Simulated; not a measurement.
# How long does CCSD(T) take for VNHCl3?

VNHCl3 has 6 atoms, and is taken here as neutral and with spin multiplicity 1. A run at the CCSD(T)/def2-TZVP level (193 basis functions) finished in 2.6 min, on 2 threads of an Arm Neoverse V2, building on an earlier run.

Neighbour distances: V–Cl 2.16 Å, V–N 1.60 Å, N–H 1.03 Å. Single points, run with an electronic-structure code. Settings: def2-TZVP (193 functions); no search from other starts; started from an earlier run. Hardware for each run: 2 threads of an Arm Neoverse V2.

| Method | Energy (hartree) | Correlation energy (hartree) | HOMO–LUMO gap (eV) | Dipole (D) | Wall time | Notes |
| --- | --- | --- | --- | --- | --- | --- |
| PBE-D4 | −2379.39346 | – | 2.83 | – | 2.8 s |  |
| r²SCAN-D4 | −2380.07644 | – | 3.10 | 2.25 | 8.0 s | also forces |
| HF | −2376.49073 | – | 12.22 | – | 9.0 s |  |
| B3LYP-D4 | −2380.26592 | – | 4.51 | – | 5.5 s |  |
| HSE06-D4 | −2379.42814 | – | 4.22 | – | 4.9 s |  |
| PBE0-D4 | −2379.46141 | – | 4.99 | – | 5.5 s |  |
| RPA@PBE | −2378.37166 | −1.99358 | – | – | 6.5 s | 21 frozen orbitals |
| CCSD(T) | −2377.90252 | −1.41177 | – | – | 2.6 min | 21 frozen orbitals |

No ratio to PBE-D4 is drawn for the higher levels, because of different settings or a start from an earlier run.

The CCSD(T) run was launched with `dft run in.yaml --threads 2 --pin off --events-out ev --progress --plain --max-ram 4352MiB`.

Times are wall-clock times, each measured once on a host shared with other jobs, which makes it rough. The program was a development build of December 2026, and later builds may differ in speed. Results belong to these settings; their convergence is not shown here.
